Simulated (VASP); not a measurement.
# Timings for LaC35: PBE and r²SCAN

The system is a supercell of composition LaC35 with a charge of −1 per cell. A run at the r²SCAN level (36 atoms, 3×3×3 k mesh) needed 19 min in VASP, with 1 MPI rank on an AMD EPYC 9R45 (Zen 5).

Cell: 36 atoms, edges of 7.410, 7.410 and 6.790 Å, angles of 90°, 90° and 120°, 8.97 Å³ per atom. Single points with forces and stress, run with VASP 6.6.1. Settings: plane waves to 520 eV with PAW (C, La); a 3×3×3 k mesh; no spin polarisation. Each one ran with 1 MPI rank on an AMD EPYC 9R45 (Zen 5).
- PBE: 10 min; largest force 0.048 eV/Å
- r²SCAN (also field gradients): 19 min; largest force 0.310 eV/Å

No cost ratio is given, since the runs differ in settings. The time of r²SCAN includes a first step with PBE, which took 4.2 min.

Each step of the r²SCAN run was launched with `mpirun -np 1 vasp_std > vasp.out`.

Times are wall-clock times, each measured once on a shared host, where other jobs can slow it. Results belong to these settings; their convergence is not shown here.
